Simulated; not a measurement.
# ReO3Cl: results and run times by method

ReO3Cl has 5 atoms, and is taken here as neutral and with spin multiplicity 3, which need not be its ground state. A run at the CCSD(T)/def2-TZVPP level (191 basis functions) needed 53 s, on one NVIDIA H100 GPU and 1 thread of an AMD EPYC 7R13 (Zen 3). Every run below took under five minutes.

Neighbour distances: Re–Cl 2.26 Å, Re–O 1.72 Å. Single points, run with an electronic-structure code. Settings: unrestricted; no search from other starts; core potential. Each run used 4 threads of an Intel Xeon Platinum 8259CL (Cascade Lake).
- PBE-D4 (def2-TZVP, 170 functions; started from an earlier run): 6.0 s; energy −763.97167 hartree
- r²SCAN-D4 (def2-TZVP, 170 functions; started from an earlier run): 14 s; energy −764.22563 hartree
- PBE0-D4 (def2-TZVP, 170 functions): 12 s; energy −763.89527 hartree
- PBE-QIDH (def2-SVP, 92 functions; 8 frozen orbitals; also forces): 14 s; energy −763.05038 hartree

No ratio to PBE-D4/def2-TZVP is drawn for r²SCAN-D4/def2-TZVP, PBE0-D4/def2-TZVP or PBE-QIDH/def2-SVP, because of different settings or a start from an earlier run. ⟨S²⟩ of the unrestricted determinant reaches 2.24, against 2.00 for a pure spin state.

Another geometry was used too. Neighbour distances: Re–Cl 2.25 Å, Re–O 1.69 Å. The geometry need not be a minimum. Single points, computed with an electronic-structure code. Settings: unrestricted; core potential.
- PBE (def2-TZVP, 170 functions): 73 s on 1 thread of an AMD EPYC 7R13 (Zen 3); energy −763.95409 hartree
- CCSD(T) (def2-TZVPP, 191 functions; 12 frozen orbitals): 53 s on one NVIDIA H100 GPU and 1 thread of an AMD EPYC 7R13 (Zen 3); energy −762.89900 hartree, correlation energy −1.20205 hartree

No ratio is drawn from the two times, since the runs differ in hardware and settings. ⟨S²⟩ of the unrestricted determinant reaches 2.36, against 2.00 for a pure spin state.

The CCSD(T)/def2-TZVPP run was launched with `dft run in.yaml --threads 1 --pin off --events-out ev --progress --plain --max-ram 24576MiB --backend cuda --devices 0, --max-vram 18GiB`.

Times are wall-clock times, each measured once on a host shared with other jobs, which makes it rough. Other jobs may have used the GPU too. The times of the program are those of a development build of December 2026. Unless noted, its times include a search for a lower state from other starts. The results hold for the settings shown, and need not be converged.
